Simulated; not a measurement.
# The cost of calculations on C2H6Al

C2H6Al has 9 atoms, and is taken here as neutral and with spin multiplicity 2. A run at the r²SCAN-D4/def2-SVP level (76 basis functions) needed 3.9 s, on 1 thread of an Arm Neoverse V2.

Neighbour distances: Al–C 2.09 Å, C–C 1.48 Å, Al–H 1.54 Å, C–H 1.08 to 1.09 Å. Single points, computed with an electronic-structure code. Settings: unrestricted. Hardware for each run: 1 thread of an Arm Neoverse V2.

| Method | Basis | Energy (hartree) | Wall time | Notes |
| --- | --- | --- | --- | --- |
| r²SCAN-D4 | def2-SVP (76 functions) | −321.96524 | 3.9 s | no search from other starts |
| HF | STO-3G (25 functions) | −317.23605 | 0.14 s |  |

No cost ratio is given, since the runs differ in settings.

The r²SCAN-D4/def2-SVP run was launched with `dft run input.yaml --threads 1 --pin off --max-ram 2610MiB --events-out events.jsonl --progress --plain --runs-dir runs`.

Times are wall-clock times, each measured once on a host shared with other jobs, which makes it rough. The times of the program are those of a development build of December 2026. Unless noted, its times include a search for a lower state from other starts. Results belong to these settings; their convergence is not shown here.
